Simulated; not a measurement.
# Timings for C3H7AlF2O: HF and r²SCAN

C3H7AlF2O (SMILES CC(C)(F)[O][AlH][F]) has 14 atoms, and is taken here as neutral and with spin multiplicity 1. A run at the r²SCAN-D4/def2-SVP level (137 basis functions) took 1.0 s, on 2 threads of an AMD EPYC 9R45 (Zen 5). Every run below took under ten seconds.

Neighbour distances include: Al–F 1.65 Å, Al–O 1.65 Å, C–F 1.40 Å, C–O 1.37 Å. Single points, computed with an electronic-structure code. Each one ran with 2 threads of an AMD EPYC 9R45 (Zen 5).
- r²SCAN-D4 (def2-SVP, 137 functions; no search from other starts): 1.0 s; energy −635.40659 hartree, HOMO–LUMO gap 6.47 eV
- HF (STO-3G, 46 functions): 0.14 s; energy −625.31708 hartree

No cost ratio is given, since the runs differ in settings.

The r²SCAN-D4/def2-SVP run was launched with `dft run input.yaml --threads 2 --pin off --max-ram 6090MiB --events-out events.jsonl --progress --plain --runs-dir runs`.

Each time is the wall time of a single run on a host shared with other jobs, which makes it rough. The times of the program are those of a development build of December 2026. Unless noted, its times include a search for a lower state from other starts. Results belong to these settings; their convergence is not shown here.
